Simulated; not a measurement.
# What PBE and CCSD(T) cost for CH5MgO

CH5MgO has 8 atoms, and is taken here with a charge of +1 and with spin multiplicity 1. A run at the CCSD(T)/def2-TZVPP level (164 basis functions) needed 20 s, on 2 threads of an Intel Xeon Platinum 8488C (Sapphire Rapids). Every run below took under a minute.

Neighbour distances: Mg–O 1.71 Å, Mg–C 2.22 Å, O–H 0.95 Å, C–H 1.09 to 1.10 Å. Single points, computed with an electronic-structure code. Settings: def2-TZVPP (164 functions). Each run used 2 threads of an Intel Xeon Platinum 8488C (Sapphire Rapids).

| Method | Energy (hartree) | Correlation energy (hartree) | HOMO–LUMO gap (eV) | Wall time | Notes |
| --- | --- | --- | --- | --- | --- |
| PBE-D4 | −315.97577 | – | – | 1.1 s |  |
| r²SCAN-D4 | −316.15588 | – | – | 1.6 s |  |
| B3LYP-D4 | −316.27426 | – | – | 1.4 s |  |
| PBE0-D4 | −316.00441 | – | 5.61 | 1.4 s |  |
| ωB97M-V | −316.17532 | – | – | 3.7 s |  |
| CCSD(T) | −315.76983 | −0.67077 | – | 20 s | 3 frozen orbitals |

With matching settings and hardware, r²SCAN-D4 took about 1.6 times as long as PBE-D4, ωB97M-V about 3.5 times and CCSD(T) about 19 times.

The CCSD(T) run was launched with `dft run in.yaml --threads 2 --pin off --events-out ev --progress --plain --max-ram 4352MiB`.

Times are wall-clock times, each measured once on a host shared with other jobs, which makes it rough. The program was a development build of December 2026, and later builds may differ in speed. Unless noted, its times include a search for a lower state from other starts. The results hold for the settings shown, and need not be converged.
